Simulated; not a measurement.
# Timings for C4N4O4Si: PBE, B3LYP and more

C4N4O4Si has 13 atoms, and is taken here with a charge of −1 and with spin multiplicity 2. A run at the B3LYP-D4/def2-TZVP level (409 basis functions) finished in 3.4 s, on one NVIDIA H100 GPU and 2 threads of an AMD EPYC 7R13 (Zen 3), building on an earlier run. Every run below took under ten seconds.

Neighbour distances: Si–N 1.70 Å, C–O 1.17 Å, C–N 1.20 Å. Single points, run with an electronic-structure code. Settings: def2-TZVP (409 functions); unrestricted; no search from other starts; density fitting. Each run used one NVIDIA H100 GPU and 2 threads of an AMD EPYC 7R13 (Zen 3).

| Method | Energy (hartree) | Wall time | Notes |
| --- | --- | --- | --- |
| PBE-D4 | −961.45890 | 3.3 s | started from an earlier run |
| B3LYP-D4 | −962.33402 | 3.4 s | started from an earlier run |
| PBE0-D4 | −961.43969 | 4.6 s |  |

No ratio to PBE-D4 is drawn for B3LYP-D4 or PBE0-D4, because of different settings or a start from an earlier run. The highest filled level lies above zero in at least one run, where the extra charge is then held only by the finite basis.

The B3LYP-D4 run was launched with `dft run in.yaml --threads 2 --pin off --events-out ev --progress --plain --max-ram 31744MiB --backend cuda --devices 0, --max-vram 18GiB`.

Each time is the wall time of a single run on a shared host, where other jobs can slow it. Other jobs may have used the GPU too. The program was a development build of December 2026, and later builds may differ in speed. The results hold for the settings shown, and need not be converged.
